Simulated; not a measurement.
# How long does CCSD(T) take for GeH2OF2?

GeH2OF2 has 6 atoms, and is taken here with a charge of +1 and with spin multiplicity 2. A run at the CCSD(T)/def2-TZVPP level (169 basis functions) took 7.1 s, on one NVIDIA H100 GPU and 2 threads of an AMD EPYC 7R13 (Zen 3). Every run below took under five minutes.

Neighbour distances: Ge–F 1.72 Å, Ge–O 1.74 Å, Ge–H 1.52 Å, O–H 0.96 Å. Single points, run with an electronic-structure code. Settings: def2-SVP (84 functions); unrestricted. Hardware for each run: 1 thread of an Arm Neoverse V1.

| Method | Energy (hartree) | Correlation energy (hartree) | Wall time | Notes |
| --- | --- | --- | --- | --- |
| PBE | −2351.70554 | – | 32 s |  |
| SVWN5 | −2347.32919 | – | 12 s |  |
| r²SCAN | −2352.15256 | – | 59 s |  |
| HF | −2349.45947 | – | 18 s |  |
| HSE06 | −2351.72572 | – | 44 s |  |
| PBE0 | −2351.73534 | – | 37 s |  |
| ωB97M-V | −2352.07239 | – | 2.2 min |  |
| B2PLYP | −2351.68056 | – | 30 s | 12 frozen orbitals |
| MP2 | −2350.19914 | −0.73968 | 22 s | 12 frozen orbitals |
| RPA@PBE | −2350.52972 | −1.21529 | 43 s | 12 frozen orbitals |
| CCSD(T) | −2350.22778 | −0.76831 | 2.3 min | 12 frozen orbitals |

No ratio to PBE is drawn for the higher levels, because of different settings or searches for a lower state. MP2 gives 96 % of the correlation energy of CCSD(T).

Neighbour distances: Ge–F 1.72 Å, Ge–O 1.74 Å, Ge–H 1.52 Å, O–H 0.96 Å. Single points, run with an electronic-structure code. Settings: unrestricted.

| Method | Basis | Energy (hartree) | Correlation energy (hartree) | Wall time | Hardware | Notes |
| --- | --- | --- | --- | --- | --- | --- |
| PBE-D4 | def2-TZVPP (169 functions) | −2352.32066 | – | 13 s | 2 threads, AMD EPYC 7R13 (Zen 3) |  |
| MP2 | def2-QZVPP (320 functions) | −2351.40523 | −1.25561 | 12 s | 1 × NVIDIA H100 + 2 threads, AMD EPYC 7R13 (Zen 3) | 12 frozen orbitals |
| CCSD(T) | def2-TZVPP (169 functions) | −2351.06307 | −0.97011 | 7.1 s | 1 × NVIDIA H100 + 2 threads, AMD EPYC 7R13 (Zen 3) | 12 frozen orbitals |

No ratio to PBE-D4/def2-TZVPP is drawn for MP2/def2-QZVPP or CCSD(T)/def2-TZVPP, since the runs differ in hardware and settings.

The CCSD(T)/def2-TZVPP run was launched with `dft run in.yaml --threads 2 --pin off --events-out ev --progress --plain --max-ram 20480MiB --backend cuda --devices 0, --max-vram 18GiB`.

Times are wall-clock times, each measured once on a shared host, where other jobs can slow it. Other jobs may have used the GPU too. The program was a development build of December 2026, and later builds may differ in speed. Unless noted, its times include a search for a lower state from other starts. Results belong to these settings; their convergence is not shown here.
